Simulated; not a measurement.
# How long does HSE06 take for CuSi11O23?

The system is a supercell of composition CuSi11O23. A run at the HSE06 level (35 atoms, 1×1×1 shifted k mesh) took 87 s, on 8 threads of an Arm Neoverse V2, building on an earlier run.

Cell: 35 atoms, edges of 7.454, 7.454 and 10.042 Å, angles of 70.3°, 70.3° and 71.4°, 13.75 Å³ per atom. Single points with forces, computed with an electronic-structure code. Settings: a 1×1×1 shifted k mesh; spin-polarised; total moment held. Each one ran with 8 threads of an Arm Neoverse V2.
- LDA (plane waves to 420 eV with PAW (an earlier set)): 5.8 s; gap 0.65 eV, largest force 0.542 eV/Å, net moment 1.00 μB
- PBE (plane waves to 550 eV with PAW (an earlier set)): 8.3 s; gap 0.96 eV, largest force 0.016 eV/Å, net moment 1.00 μB
- r²SCAN (plane waves to 500 eV with PAW (an earlier set)): 14 s; gap 1.76 eV, largest force 0.501 eV/Å, net moment 1.00 μB
- HSE06 (plane waves to 420 eV with PAW (an earlier set); started from an earlier run; also populations, field gradients and analysis of states): 87 s; gap 4.16 eV, largest force 0.797 eV/Å, net moment 1.00 μB

No ratio to PBE is drawn for r²SCAN or HSE06, since the runs differ in settings. From LDA to HSE06 the gap goes from 0.65 to 4.16 eV.

The HSE06 run was launched with `dft run input.yaml --threads 8 --pin off --max-ram 19783MiB --backend cpu --events-out ev --progress --plain --runs-dir out`.

Times are wall-clock times, each measured once on a host shared with other jobs, which makes it rough. The program was a development build of December 2026, and later builds may differ in speed. With spin, its times can include a search for a lower state. Gaps lie between the cell's highest filled and lowest empty level on the k mesh. The 1×1×1 mesh is coarse, and a denser one would cost more. Results belong to these settings; their convergence is not shown here.
